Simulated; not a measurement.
How long does CCSD(T) take for SnSi2H8O?

SnSi2H8O (SMILES [SiH3][SiH2][O][SnH3]) has 12 atoms, and is taken here as neutral and with spin multiplicity 1. A run at the CCSD(T)/def2-TZVPP level (277 basis functions) took 5.3 min, on 4 threads of an Arm Neoverse V1. Every run below took under ten minutes.

Neighbour distances include: Sn–O 1.97 Å, Si–Si 2.34 Å, Si–O 1.63 Å, Sn–H 1.70 Å. Single points, run with an electronic-structure code. Settings: core potential. Hardware for each run: 4 threads of an Arm Neoverse V1.

Method     Basis                       Energy (hartree)  Correlation energy (hartree)  HOMO–LUMO gap (eV)  Dipole (D)  Wall time  Notes
PBE-D4     def2-TZVPP (277 functions)  −873.00020        –                             4.72                2.25        3.0 s      also forces
r²SCAN-D4  def2-TZVPP (277 functions)  −873.38506        –                             5.31                2.31        6.0 s      also forces
B3LYP-D4   def2-TZVPP (277 functions)  −873.53788        –                             6.29                2.32        7.0 s      also forces
PBE0-D4    def2-TZVPP (277 functions)  −873.07545        –                             6.70                –           4.2 s
ωB97X-V    def2-TZVPP (277 functions)  −873.26458        –                             10.85               –           11 s
B2PLYP     def2-TZVPP (277 functions)  −872.88801        –                             –                   –           7.0 s      15 frozen orbitals
MP2        def2-QZVPP (519 functions)  −871.92598        −1.07375                      –                   –           29 s       15 frozen orbitals
CCSD(T)    def2-TZVPP (277 functions)  −871.72946        −0.90196                      –                   –           5.3 min    15 frozen orbitals

On like hardware and at like settings, r²SCAN-D4/def2-TZVPP took about 2.0 times as long as PBE-D4/def2-TZVPP, and B3LYP-D4/def2-TZVPP about 2.3 times. No ratio to PBE-D4/def2-TZVPP is drawn for the other higher levels, since the runs differ in settings.

The CCSD(T)/def2-TZVPP run was launched with:
    dft run in.yaml --threads 4 --pin off --events-out ev --progress --plain --max-ram 10444MiB

Times are wall-clock times, each measured once on a host shared with other jobs, which makes it rough. The program was a development build of December 2026, and later builds may differ in speed. Unless noted, its times include a search for a lower state from other starts. The results hold for the settings shown, and need not be converged.
